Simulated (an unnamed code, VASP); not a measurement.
# The cost of calculations on Ga31PO48

The system is a supercell of composition Ga31PO48 with a charge of +2 per cell. A run at the HSE06 level (80 atoms, 1×1×1 k mesh) needed 2.4 min in the unnamed code, on 8 threads of an Arm Neoverse V1, building on an earlier run.

Cell: 80 atoms, edges of 10.798 Å, angles of 55.9°, 10.06 Å³ per atom. Single points with forces, run with the unnamed code. Settings: no spin polarisation. Each one ran with 8 threads of an Arm Neoverse V1.
- PBE (plane waves to 420 eV with PAW (an earlier set); 2×2×2 shifted mesh; started from an earlier run; also populations and analysis of states): 81 s; gap 2.81 eV, largest force 0.061 eV/Å
- r²SCAN (plane waves to 500 eV with PAW (an earlier set); 1×1×1 mesh): 18 s; gap 3.01 eV, largest force 0.189 eV/Å
- HSE06 (plane waves to 420 eV with PAW (an earlier set); 1×1×1 mesh; started from an earlier run; also populations and analysis of states): 2.4 min; gap 4.10 eV, largest force 0.419 eV/Å

No ratio to PBE is drawn for r²SCAN or HSE06, since the runs differ in settings.

The cell is the same as above. Single point with forces and stress, computed with VASP 6.6.1. Settings: plane waves to 580 eV with PAW (Ga_d, O, P); a 1×1×1 k mesh; no spin polarisation; r²SCAN on one NVIDIA H100 GPU and 1 MPI rank on an AMD EPYC 7R13 (Zen 3). Result: largest force 0.239 eV/Å.

The HSE06 run was launched with `dft run input.yaml --threads 8 --pin off --max-ram 19783MiB --backend cpu --events-out ev --progress --plain --runs-dir out`.

Times are wall-clock times, each measured once on a shared host, where other jobs can slow it. The unnamed code was a development build of December 2026, and later builds may differ in speed. Gaps lie between the cell's highest filled and lowest empty level on the k mesh. The 1×1×1 mesh is coarse, and a denser one would cost more. Results belong to these settings; their convergence is not shown here.
